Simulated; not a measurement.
# ZnP2O at 3 levels of theory: results, times and hardware

ZnP2O has 4 atoms, and is taken here as neutral and with spin multiplicity 1. A run at the CCSD(T)/def2-TZVP level (153 basis functions) finished in 2.0 min, on 1 thread of an Intel Xeon at 2.5 GHz (Skylake/Cascade Lake). Every run below took under five minutes.

Neighbour distances: Zn–P 2.48 Å, P–P 1.94 Å, P–O 1.47 Å. Single points, computed with an electronic-structure code. Hardware for each run: 1 thread of an Intel Xeon at 2.5 GHz (Skylake/Cascade Lake).

| Method | Basis | Energy (hartree) | Wall time | Notes |
| --- | --- | --- | --- | --- |
| r²SCAN-D4 | def2-SVP (81 functions) | −2536.64509 | 4.2 s | no search from other starts |
| HF | STO-3G (41 functions) | −2504.66723 | 12 s |  |

No ratio is drawn from the two times, since the runs differ in settings.

Another geometry was used too. Neighbour distances: Zn–P 2.63 Å, P–P 1.93 Å, P–O 1.52 Å. Single point, computed with an electronic-structure code. Settings: def2-TZVP (153 functions). CCSD(T) (16 frozen orbitals) took 2.0 min on 1 thread of an Intel Xeon at 2.5 GHz (Skylake/Cascade Lake). Result: energy −2535.30708 hartree, correlation energy −1.17881 hartree.

The CCSD(T)/def2-TZVP run was launched with `dft run input.yaml --threads 1 --pin off --max-ram 2610MiB --events-out events.jsonl --progress --plain --runs-dir runs`.

Each time is the wall time of a single run on a host shared with other jobs, which makes it rough. The program was a development build of December 2026, and later builds may differ in speed. Unless noted, its times include a search for a lower state from other starts. Results belong to these settings; their convergence is not shown here.
